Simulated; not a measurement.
How long does CCSD(T) take for C3H9AlClN?

C3H9AlClN (SMILES C[N](C)[Al]([CH3])[Cl]) has 15 atoms, and is taken here as neutral and with spin multiplicity 1. A run at the CCSD(T)/def2-SVP level (137 basis functions) needed 4.8 s, on 4 threads of an AMD EPYC 9R45 (Zen 5). Every run below took under ten seconds.

Neighbour distances include: Al–Cl 2.12 Å, Al–N 1.78 Å, Al–C 1.95 Å, C–N 1.45 Å. Single points, computed with an electronic-structure code. Hardware for each run: 4 threads of an AMD EPYC 9R45 (Zen 5).

Method   Basis                       Energy (hartree)  Correlation energy (hartree)  Wall time  Notes
MP2      def2-TZVPP (334 functions)  −875.91535        −1.00853                      2.5 s      14 frozen orbitals
CCSD(T)  def2-SVP (137 functions)    −875.36356        −0.89051                      4.8 s      14 frozen orbitals

No cost ratio is given, since the runs differ in settings.

Another geometry was used too. Neighbour distances include: Al–Cl 2.03 Å, Al–N 1.80 Å, Al–C 1.99 Å, C–N 1.45 Å. Single point, computed with an electronic-structure code. Settings: def2-SVP (137 functions); no search from other starts. r²SCAN-D4 took 0.60 s on 4 threads of an AMD EPYC 9R45 (Zen 5). Result: energy −876.71107 hartree.

The CCSD(T)/def2-SVP run was launched with:
    dft run input.yaml --threads 4 --pin off --max-ram 7830MiB --events-out events.jsonl --progress --plain --runs-dir runs

Times are wall-clock times, each measured once on a shared host, where other jobs can slow it. The times of the program are those of a development build of December 2026. Unless noted, its times include a search for a lower state from other starts. The results hold for the settings shown, and need not be converged.
